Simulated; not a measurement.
What r²SCAN and CCSD(T) cost for C6H5

C6H5 (SMILES [C-]#CCCC#C) has 11 atoms, and is taken here with a charge of −1 and with spin multiplicity 1. A run at the CCSD(T)/def2-SVPD level (160 basis functions) took 57 s, on 2 threads of an Intel Xeon at 2.7 GHz. Every run below took under a minute.

Neighbour distances: C–C 1.22 to 1.56 Å, C–H 1.07 to 1.11 Å. Single points, computed with an electronic-structure code. Each run used 2 threads of an Intel Xeon at 2.7 GHz.

Method   Basis                        Energy (hartree)  Correlation energy (hartree)  Wall time  Notes
MP2      def2-TZVPPD (307 functions)  −230.99157        −0.95448                      21 s       6 frozen orbitals
CCSD(T)  def2-SVPD (160 functions)    −230.68585        −0.90006                      57 s       6 frozen orbitals

No cost ratio is given, since the runs differ in settings.

Another geometry was used too. Neighbour distances: C–C 1.20 to 1.56 Å, C–H 1.05 to 1.11 Å. Single point, run with an electronic-structure code. Settings: def2-SVPD (160 functions); no search from other starts. r²SCAN-D4 took 3.3 s on 2 threads of an Intel Xeon at 2.7 GHz. Result: energy −231.17489 hartree.

The CCSD(T)/def2-SVPD run was launched with:
    dft run input.yaml --threads 2 --pin off --max-ram 5220MiB --events-out events.jsonl --progress --plain --runs-dir runs

Times are wall-clock times, each measured once on a host shared with other jobs, which makes it rough. The times of the program are those of a development build of December 2026. Unless noted, its times include a search for a lower state from other starts. The results hold for the settings shown, and need not be converged.
